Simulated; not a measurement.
# What PBE and CCSDT(Q) cost for As2H2

As2H2 has 4 atoms, and is taken here as neutral and with spin multiplicity 3, which need not be its ground state. A run at the CCSDT(Q)/cc-pVTZ level (114 basis functions) finished in 22 s, on one NVIDIA H100 GPU and 2 threads of an AMD EPYC 7R13 (Zen 3). Every run below took under a minute.

Neighbour distances: As–As 2.15 Å, As–H 1.51 Å. Single points, run with an electronic-structure code. Settings: cc-pVTZ (114 functions); unrestricted.

| Method | Energy (hartree) | Correlation energy (hartree) | Wall time | Hardware | Notes |
| --- | --- | --- | --- | --- | --- |
| PBE | −4472.27676 | – | 3.9 s | 1 × NVIDIA H100 + 2 threads, AMD EPYC 7R13 (Zen 3) |  |
| r²SCAN | −4472.93501 | – | 4.1 s | 1 × NVIDIA H100 + 2 threads, AMD EPYC 7R13 (Zen 3) |  |
| HF | −4469.58610 | – | 7.5 s | 1 thread, AMD EPYC 7R13 (Zen 3) |  |
| B3LYP | −4473.03690 | – | 3.5 s | 1 × NVIDIA H100 + 2 threads, AMD EPYC 7R13 (Zen 3) |  |
| PBE0 | −4472.40862 | – | 4.3 s | 1 × NVIDIA H100 + 2 threads, AMD EPYC 7R13 (Zen 3) |  |
| ωB97M-V | −4472.69310 | – | 5.5 s | 1 × NVIDIA H100 + 2 threads, AMD EPYC 7R13 (Zen 3) |  |
| B2PLYP | −4472.12109 | – | 3.1 s | 1 × NVIDIA H100 + 2 threads, AMD EPYC 7R13 (Zen 3) | 28 frozen orbitals |
| RPA@PBE | −4470.00345 | −0.45918 | 4.8 s | 1 × NVIDIA H100 + 2 threads, AMD EPYC 7R13 (Zen 3) | 28 frozen orbitals |
| CCSD(T) | −4469.87150 | −0.28541 | 7.5 s | 1 × NVIDIA H100 + 2 threads, AMD EPYC 7R13 (Zen 3) | 28 frozen orbitals |
| CCSDT(Q) | −4469.87359 | −0.28749 | 22 s | 1 × NVIDIA H100 + 2 threads, AMD EPYC 7R13 (Zen 3) | 28 frozen orbitals |

No ratio to PBE is drawn for the higher levels, because of searches for a lower state. CCSDT(Q) lies 2.09 millihartree below CCSD(T). A busy host probably lengthened several of these runs.

Another geometry was used too. Neighbour distances: As–As 2.41 Å, As–H 1.47 to 1.48 Å. The geometry need not be a minimum. Single points, run with an electronic-structure code. Each run used 1 thread of an Intel Xeon at 2.5 GHz.

| Method | Basis | Energy (hartree) | Correlation energy (hartree) | Wall time | Notes |
| --- | --- | --- | --- | --- | --- |
| PBE | cc-pVDZ (64 functions) | −4472.17840 | – | 6.0 s | unrestricted |
| MP2 | STO-3G (38 functions) | −4419.77308 | −0.04036 | 1.8 s | 18 frozen orbitals; restricted open-shell; no search from other starts |

No cost ratio is given, since the runs differ in settings.

The CCSDT(Q)/cc-pVTZ run was launched with `dft run in.yaml --threads 2 --pin off --events-out ev --progress --plain --max-ram 16896MiB --backend cuda --devices 0, --max-vram 18GiB`.

Times are wall-clock times, each measured once on a shared host, where other jobs can slow it. Other jobs may have used the GPU too. The times of the program are those of a development build of December 2026. Unless noted, its times include a search for a lower state from other starts. The results hold for the settings shown, and need not be converged.
